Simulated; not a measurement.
# How long does HSE06 take for NaSi23O48?

The system is a supercell of composition NaSi23O48 with a charge of −3 per cell. A run at the HSE06 level (72 atoms, 1×1×1 k mesh) took 8.5 s, on one NVIDIA H100 GPU and 4 threads of an AMD EPYC 7R13 (Zen 3), building on an earlier run.

Cell: 72 atoms, edges of 10.042, 10.042 and 11.019 Å, angles of 90°, 90° and 120°, 13.36 Å³ per atom. Single points with forces, computed with an electronic-structure code. Settings: a 1×1×1 k mesh; no spin polarisation. Hardware for each run: one NVIDIA H100 GPU and 4 threads of an AMD EPYC 7R13 (Zen 3).

| Method | Basis | Gap (eV) | Largest force (eV/Å) | Wall time | Notes |
| --- | --- | --- | --- | --- | --- |
| PBE | PAW (an earlier set), 420 eV | 3.78 | 0.016 | 2.1 s | started from an earlier run |
| r²SCAN | PAW (an earlier set), 500 eV | 4.34 | 0.535 | 3.9 s |  |
| HSE06 | PAW (an earlier set), 420 eV | 5.46 | 0.742 | 8.5 s | started from an earlier run; also populations and analysis of states |

No ratio to PBE is drawn for r²SCAN or HSE06, since the runs differ in settings. The gap is 1.68 eV wider with HSE06 than with PBE.

Another structure of this composition, at the start: 72 atoms, edges of 8.389, 8.389 and 8.036 Å, angles of 90°, 7.85 Å³ per atom. Relaxation of the atoms, computed with an electronic-structure code. Further output: populations and analysis of states. Settings: plane waves to 420 eV with PAW; a 1×1×1 shifted k mesh; no spin polarisation; symmetry off. HSE06 took 12 s on one NVIDIA GB200 GPU and 8 threads of an Arm Neoverse V2. Result: gap 8.44 eV.

The HSE06 (relaxation) run was launched with `dft run in.yaml --threads 8 --pin off --max-ram 118750MiB --runs-dir r --events-out ev --progress --plain --backend cuda --devices 0, --max-vram 170GiB`.

Times are wall-clock times, each measured once on a host shared with other jobs, which makes it rough. Other jobs may have used the GPU too. The times of the program are those of a development build of December 2026. Gaps lie between the cell's highest filled and lowest empty level on the k mesh. The 1×1×1 mesh is coarse, and a denser one would cost more. Results belong to these settings; their convergence is not shown here.
